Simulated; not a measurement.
# CH5GeN at 6 levels of theory: results, times and hardware

CH5GeN (SMILES N=[CH][GeH3]) has 8 atoms, and is taken here as neutral and with spin multiplicity 1. A run at the CCSD(T)/def2-TZVPP level (180 basis functions) finished in 65 s, on 2 threads of an Arm Neoverse V1. Every run below took under five minutes.

Neighbour distances include: Ge–C 1.97 Å, C–N 1.26 Å, Ge–H 1.54 Å, N–H 1.02 Å. Single points, computed with an electronic-structure code. Settings: def2-TZVPP (180 functions). Hardware for each run: 2 threads of an Arm Neoverse V1.
- PBE-D4: 2.5 s; energy −2172.42864 hartree
- r²SCAN-D4: 5.5 s; energy −2172.79771 hartree
- B3LYP-D4: 2.9 s; energy −2172.92486 hartree
- PBE0-D4: 3.1 s; energy −2172.48862 hartree, HOMO–LUMO gap 6.40 eV
- ωB97M-V: 9.5 s; energy −2172.69785 hartree
- CCSD(T) (11 frozen orbitals): 65 s; energy −2171.27345 hartree, correlation energy −0.68149 hartree

On like hardware and at like settings, r²SCAN-D4 took about 2.2 times as long as PBE-D4, ωB97M-V about 3.8 times and CCSD(T) about 26 times.

The CCSD(T) run was launched with `dft run in.yaml --threads 2 --pin off --events-out ev --progress --plain --max-ram 4352MiB`.

Times are wall-clock times, each measured once on a host shared with other jobs, which makes it rough. The program was a development build of December 2026, and later builds may differ in speed. Unless noted, its times include a search for a lower state from other starts. The results hold for the settings shown, and need not be converged.
